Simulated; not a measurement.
# GeH4SO: results and run times by method

GeH4SO has 7 atoms, and is taken here with a charge of +1 and with spin multiplicity 2. A run at the PBE0/def2-TZVPD level (176 basis functions) needed 10 s, on 2 threads of an Intel Xeon Platinum 8259CL (Cascade Lake).

Neighbour distances include: Ge–S 2.23 Å, Ge–O 1.78 Å, Ge–H 1.53 to 1.54 Å, S–H 1.34 Å. Single point, run with an electronic-structure code. Settings: def2-TZVPD (176 functions); unrestricted. PBE0 took 10 s on 2 threads of an Intel Xeon Platinum 8259CL (Cascade Lake). Result: energy −2552.07061 hartree.

Another geometry was used too. Neighbour distances include: Ge–S 2.22 Å, Ge–O 1.78 Å, Ge–H 1.53 to 1.54 Å, S–H 1.34 Å. Single point, computed with an electronic-structure code. Settings: cc-pVTZ (163 functions); unrestricted. r²SCAN0-D3(BJ) took 18 s on 2 threads of an Arm Neoverse V1. Result: energy −2552.48836 hartree.

The PBE0/def2-TZVPD run was launched with `dft run input.yaml --threads 2 --pin off --max-ram 4350MiB --events-out events.jsonl --progress --plain --runs-dir runs`.

Times are wall-clock times, each measured once on a host shared with other jobs, which makes it rough. The program was a development build of December 2026, and later builds may differ in speed. Unless noted, its times include a search for a lower state from other starts. The results hold for the settings shown, and need not be converged.
